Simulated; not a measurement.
# The cost of calculations on Sr8CaTi7O24

The system is a supercell of composition Sr8CaTi7O24. A run at the HSE06 level (40 atoms, 1×1×1 shifted k mesh) took 33 s, on 8 threads of an AMD EPYC 9R45 (Zen 5).

Cell: 40 atoms, edges of 7.783 Å, angles of 90°, 11.79 Å³ per atom. Single point with forces, populations and analysis of states, computed with an electronic-structure code. Settings: plane waves to 420 eV with PAW; a 1×1×1 shifted k mesh; no spin polarisation; symmetry off. HSE06 took 33 s on 8 threads of an AMD EPYC 9R45 (Zen 5). Result: gap 0.46 eV, largest force 0.311 eV/Å.

At one k point in this cell, the results of HSE06 may be off.

Starting cell: 40 atoms, edges of 7.783 Å, angles of 90°, 11.79 Å³ per atom. Its atoms' positions may differ from those above. Relaxation of the atoms, run with an electronic-structure code. Further output: populations. Settings: plane waves to 420 eV with PAW; a 1×1×1 shifted k mesh; no spin polarisation; symmetry off. PBEsol took 92 s on 8 threads of an Arm Neoverse V1. Result: gap 0.09 eV.

The HSE06 run was launched with `dft run in.yaml --threads 8 --pin off --max-ram 13300MiB --runs-dir r --events-out ev --progress --plain`.

Times are wall-clock times, each measured once on a shared host, where other jobs can slow it. The program was a development build of December 2026, and later builds may differ in speed. Gaps lie between the cell's highest filled and lowest empty level on the k mesh. The 1×1×1 mesh is coarse, and a denser one would cost more. Results belong to these settings; their convergence is not shown here.
